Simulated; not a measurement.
# How long does r²SCAN take for C2H3MgNaO?

C2H3MgNaO has 8 atoms, and is taken here as neutral and with spin multiplicity 1. A run at the r²SCAN-D4/def2-SVP level (90 basis functions) finished in 6.3 s, on 1 thread of an Intel Xeon at 2.5 GHz (Skylake/Cascade Lake).

Neighbour distances include: Na–Mg 2.62 Å, Mg–O 1.90 Å, Na–O 2.03 Å, Mg–C 2.69 Å. Single points, run with an electronic-structure code. Each run used 1 thread of an Intel Xeon at 2.5 GHz (Skylake/Cascade Lake).

| Method | Basis | Energy (hartree) | Wall time | Notes |
| --- | --- | --- | --- | --- |
| r²SCAN-D4 | def2-SVP (90 functions) | −515.23244 | 6.3 s | no search from other starts |
| HF | STO-3G (36 functions) | −507.21368 | 0.79 s |  |

No ratio is drawn from the two times, since the runs differ in settings.

The r²SCAN-D4/def2-SVP run was launched with `dft run input.yaml --threads 1 --pin off --max-ram 2610MiB --events-out events.jsonl --progress --plain --runs-dir runs`.

Times are wall-clock times, each measured once on a host shared with other jobs, which makes it rough. The times of the program are those of a development build of December 2026. Unless noted, its times include a search for a lower state from other starts. Results belong to these settings; their convergence is not shown here.
